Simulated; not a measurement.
# Timings for C6H7NSi: r²SCAN, CCSD(T) and more

C6H7NSi (SMILES CC1=CC=C(C#N)[SiH2]1) has 15 atoms, and is taken here as neutral and with spin multiplicity 1. A run at the CCSD(T)/def2-SVP level (151 basis functions) finished in 10 s, on 4 threads of an AMD EPYC 9R45 (Zen 5). Every run below took under a minute.

Neighbour distances include: Si–C 1.88 to 1.89 Å, C–N 1.16 Å, C–C 1.36 to 1.49 Å, Si–H 1.49 Å. Single points, run with an electronic-structure code. Hardware for each run: 4 threads of an AMD EPYC 9R45 (Zen 5).

| Method | Basis | Energy (hartree) | Correlation energy (hartree) | Wall time | Notes |
| --- | --- | --- | --- | --- | --- |
| MP2 | def2-TZVPP (357 functions) | −575.99470 | −1.24966 | 4.2 s | 12 frozen orbitals |
| CCSD(T) | def2-SVP (151 functions) | −575.45805 | −1.13328 | 10 s | 12 frozen orbitals |

No ratio is drawn from the two times, since the runs differ in settings.

Another geometry was used too. Neighbour distances include: Si–C 1.90 Å, C–N 1.15 Å, C–C 1.35 to 1.49 Å, Si–H 1.46 Å. Single point, computed with an electronic-structure code. Settings: def2-SVP (151 functions); no search from other starts. r²SCAN-D4 took 0.70 s on 4 threads of an AMD EPYC 9R45 (Zen 5). Result: energy −576.54779 hartree.

The CCSD(T)/def2-SVP run was launched with `dft run input.yaml --threads 4 --pin off --max-ram 7830MiB --events-out events.jsonl --progress --plain --runs-dir runs`.

Each time is the wall time of a single run on a shared host, where other jobs can slow it. The times of the program are those of a development build of December 2026. Unless noted, its times include a search for a lower state from other starts. The results hold for the settings shown, and need not be converged.
